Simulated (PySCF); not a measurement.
# C5H4BF3O3: results and run times by method

C5H4BF3O3 (SMILES O=C(C1=[O+][BH2-]OC=C1)C(F)(F)F) has 16 atoms, and is taken here as neutral and with spin multiplicity 1. An NMR calculation at the PBE0/pcSseg-1 level (224 basis functions) finished in 41 s in PySCF, on 1 thread of an Arm Neoverse V2. Every run below took under five minutes.

Neighbour distances include: C–F 1.32 to 1.33 Å, C–O 1.20 to 1.27 Å, B–O 1.54 Å, C–C 1.39 to 1.55 Å. NMR calculations, computed with PySCF 2.14.0 (with in-house routines). Settings: density fitting. Hardware for each run: 1 thread of an Arm Neoverse V2.

| Method | Basis | Mean C shielding (ppm) | Mean H shielding (ppm) | HOMO–LUMO gap (eV) | Wall time | Notes |
| --- | --- | --- | --- | --- | --- | --- |
| PBE0 | pcSseg-1 (224 functions) | 29.1 | 25.53 | 3.62 | 41 s | continuum solvent, chloroform |
| mPW1PW91 | pcSseg-2 (488 functions) | 24.3 | 25.56 | 3.47 | 2.9 min |  |

No cost ratio is given, since the runs differ in settings.

Each time is the wall time of a single run on a host shared with other jobs, which makes it rough. Results belong to these settings; their convergence is not shown here.
